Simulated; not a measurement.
The cost of calculations on CH7B2Si

CH7B2Si (SMILES BB[SiH+]C) has 11 atoms, and is taken here with a charge of +1 and with spin multiplicity 1. A run at the r²SCAN-D4/def2-SVP level (95 basis functions) finished in 0.80 s, on 2 threads of an Intel Xeon 6975P-C (Granite Rapids). Every run below took under ten seconds.

Neighbour distances include: Si–C 1.89 Å, B–Si 1.94 Å, B–B 1.60 Å, Si–H 1.47 Å. Single points, computed with an electronic-structure code. Each one ran with 2 threads of an Intel Xeon 6975P-C (Granite Rapids).

Method     Basis                    Energy (hartree)  HOMO–LUMO gap (eV)  Wall time  Notes
r²SCAN-D4  def2-SVP (95 functions)  −380.89071        4.02                0.80 s     no search from other starts
HF         STO-3G (31 functions)    −375.60017        –                   0.08 s

No cost ratio is given, since the runs differ in settings.

The r²SCAN-D4/def2-SVP run was launched with:
    dft run input.yaml --threads 2 --pin off --max-ram 4350MiB --events-out events.jsonl --progress --plain --runs-dir runs

Times are wall-clock times, each measured once on a host shared with other jobs, which makes it rough. The program was a development build of December 2026, and later builds may differ in speed. Unless noted, its times include a search for a lower state from other starts. The results hold for the settings shown, and need not be converged.
